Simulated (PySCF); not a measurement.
# C3HgN3: results and run times by method

C3HgN3 has 7 atoms, and is taken here with a charge of −1 and with spin multiplicity 1. A run at the r²SCAN level (116 basis functions) needed 8.4 s in PySCF, on 2 threads of an Intel Xeon Platinum 8488C (Sapphire Rapids), building on an earlier run. Every run below took under ten seconds.

Neighbour distances: Hg–C 2.15 Å, C–N 1.16 Å. Single points with forces, computed with PySCF 2.14.0. Settings: Hg def2-SVP with ECP60, C def2-SVP, N def2-SVP (116 functions); density fitting; started from an earlier run. Each one ran with 2 threads of an Intel Xeon Platinum 8488C (Sapphire Rapids).

| Method | Energy (hartree) | HOMO–LUMO gap (eV) | Wall time |
| --- | --- | --- | --- |
| r²SCAN | −431.76049 | 5.30 | 8.4 s |
| HF | −429.27279 | 13.02 | 2.2 s |

No cost ratio is given, because of a start from an earlier run.

The r²SCAN run was launched with `OMP_NUM_THREADS=2 python run.py`.

Times are wall-clock times, each measured once on a shared host, where other jobs can slow it. The results hold for the settings shown, and need not be converged.
